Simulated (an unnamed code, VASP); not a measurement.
Timings for Si64O: PBE, HSE06 and more

The system is a supercell of composition Si64O. A relaxation of the atoms at the HSE06 level (65 atoms, 1×1×1 k mesh) took 3.0 min in the unnamed code, on 8 threads of an Intel Xeon 6975P-C (Granite Rapids).

Starting cell: 65 atoms, edges of 10.862 Å, angles of 90°, 19.72 Å³ per atom. Relaxations of the atoms, computed with the unnamed code. Settings: no spin polarisation. Each run used 8 threads of an Intel Xeon 6975P-C (Granite Rapids).

Method  Basis        k mesh         Gap (eV)  Wall time
PBE     PAW, 420 eV  2×2×2 shifted  1.04      59 s
r²SCAN  PAW, 500 eV  2×2×2 shifted  1.26      1.7 min
HSE06   PAW, 420 eV  1×1×1          1.21      3.0 min

No ratio to PBE is drawn for r²SCAN or HSE06, since the runs differ in settings.

Cell: 65 atoms, edges of 10.862 Å, angles of 90°, 19.72 Å³ per atom. Its atoms' positions may differ from those above. Single points with forces and stress, computed with VASP 6.6.1. Settings: a 1×1×1 k mesh; no spin polarisation.

Method  Basis                Pressure (GPa)  Largest force (eV/Å)  Hardware                                              Notes
PBE     PAW (O, Si), 520 eV  3.0             0.832                 1 × NVIDIA H100 + 1 MPI rank, AMD EPYC 7R13 (Zen 3)
r²SCAN  PAW (O, Si), 580 eV  1.5             0.762                 1 MPI rank, Intel Xeon                                also fields on a grid
HSE06   PAW (O, Si), 520 eV  1.1             0.987                 1 × NVIDIA H100 + 4 MPI ranks, AMD EPYC 7R13 (Zen 3)  PRECFOCK = Fast

The forces show that the atoms are well away from equilibrium.

The HSE06 (unnamed code) run was launched with:
    dft run input.yaml --threads 8 --pin off --max-ram 18432MiB --backend cpu --events-out ev --progress --plain --runs-dir out

Each time is the wall time of a single run on a host shared with other jobs, which makes it rough. The unnamed code was a development build of December 2026, and later builds may differ in speed. Gaps lie between the cell's highest filled and lowest empty level on the k mesh. Results belong to these settings; their convergence is not shown here.
